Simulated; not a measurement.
What PBE and CCSD(T) cost for BH3SO

BH3SO has 6 atoms, and is taken here as neutral and with spin multiplicity 1. A run at the CCSD(T)/def2-TZVPP level (146 basis functions) needed 12 s, on 2 threads of an Arm Neoverse V2. Every run below took under a minute.

Neighbour distances: S–O 1.68 Å, B–O 1.35 Å, S–H 1.34 Å, B–H 1.19 to 1.20 Å. Single points, run with an electronic-structure code. Settings: def2-TZVPP (146 functions). Each run used 2 threads of an Arm Neoverse V2.

Method     Energy (hartree)  Correlation energy (hartree)  HOMO–LUMO gap (eV)  Wall time  Notes
PBE-D4     −499.82351        –                             –                   1.0 s
r²SCAN-D4  −500.03221        –                             –                   2.3 s
B3LYP-D4   −500.15036        –                             –                   1.5 s
PBE0-D4    −499.85954        –                             6.04                1.4 s
ωB97M-V    −500.05605        –                             –                   4.5 s
CCSD(T)    −499.44573        −0.56932                      –                   12 s       7 frozen orbitals

On like hardware and at like settings, r²SCAN-D4 took about 2.3 times as long as PBE-D4, ωB97M-V about 4.5 times and CCSD(T) about 12 times.

The CCSD(T) run was launched with:
    dft run in.yaml --threads 2 --pin off --events-out ev --progress --plain --max-ram 4352MiB

Each time is the wall time of a single run on a host shared with other jobs, which makes it rough. The program was a development build of December 2026, and later builds may differ in speed. Unless noted, its times include a search for a lower state from other starts. The results hold for the settings shown, and need not be converged.
